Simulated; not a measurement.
What BLYP and CCSD(T) cost for CH2ClF3Sn

CH2ClF3Sn (SMILES F[C](F)(F)[SnH2][Cl]) has 8 atoms, and is taken here as neutral and with spin multiplicity 1. A run at the CCSD(T)/def2-TZVPP level (244 basis functions) took 5.7 min, on 4 threads of an Arm Neoverse V1.

Neighbour distances: Sn–Cl 2.32 Å, Sn–C 2.20 Å, C–F 1.34 to 1.35 Å, Sn–H 1.70 Å. Single points, computed with an electronic-structure code. Settings: core potential. Each run used 4 threads of an Arm Neoverse V1.

Method     Basis                       Energy (hartree)  Correlation energy (hartree)  HOMO–LUMO gap (eV)  Dipole (D)  Wall time  Notes
BLYP-D4    def2-TZVPP (244 functions)  −1013.44921       –                             5.35                –           2.4 s
revPBE-D4  def2-TZVPP (244 functions)  −1013.39441       –                             5.47                –           2.3 s
B97M-V     def2-TZVPP (244 functions)  −1013.30717       –                             6.11                –           8.5 s
r²SCAN-D4  def2-TZVPP (244 functions)  −1013.44139       –                             6.04                2.45        5.5 s      also forces
HSE06-D4   def2-TZVPP (244 functions)  −1013.03840       –                             6.92                –           3.8 s
LC-ωPBE    def2-TZVPP (244 functions)  −1013.25565       –                             12.52               –           2.9 s
PBE0-D4    def2-TZVPP (244 functions)  −1013.06178       –                             7.69                –           3.3 s
PBE-QIDH   def2-TZVPP (244 functions)  −1012.73341       –                             –                   –           7.0 s      13 frozen orbitals
MP2        def2-QZVPP (440 functions)  −1012.14651       −1.72968                      –                   –           21 s       13 frozen orbitals
RPA@PBE    def2-TZVPP (244 functions)  −1012.42696       −2.13017                      –                   –           6.5 s      13 frozen orbitals
CCSD(T)    def2-TZVPP (244 functions)  −1011.86968       −1.48219                      –                   –           5.7 min    13 frozen orbitals

On like hardware and at like settings, PBE-QIDH/def2-TZVPP took about 2.9 times as long as BLYP-D4/def2-TZVPP, RPA@PBE/def2-TZVPP about 2.7 times and CCSD(T)/def2-TZVPP about 140 times. No ratio to BLYP-D4/def2-TZVPP is drawn for r²SCAN-D4/def2-TZVPP or MP2/def2-QZVPP, since the runs differ in settings.

The CCSD(T)/def2-TZVPP run was launched with:
    dft run in.yaml --threads 4 --pin off --events-out ev --progress --plain --max-ram 10444MiB

Times are wall-clock times, each measured once on a host shared with other jobs, which makes it rough. The program was a development build of December 2026, and later builds may differ in speed. Unless noted, its times include a search for a lower state from other starts. The results hold for the settings shown, and need not be converged.
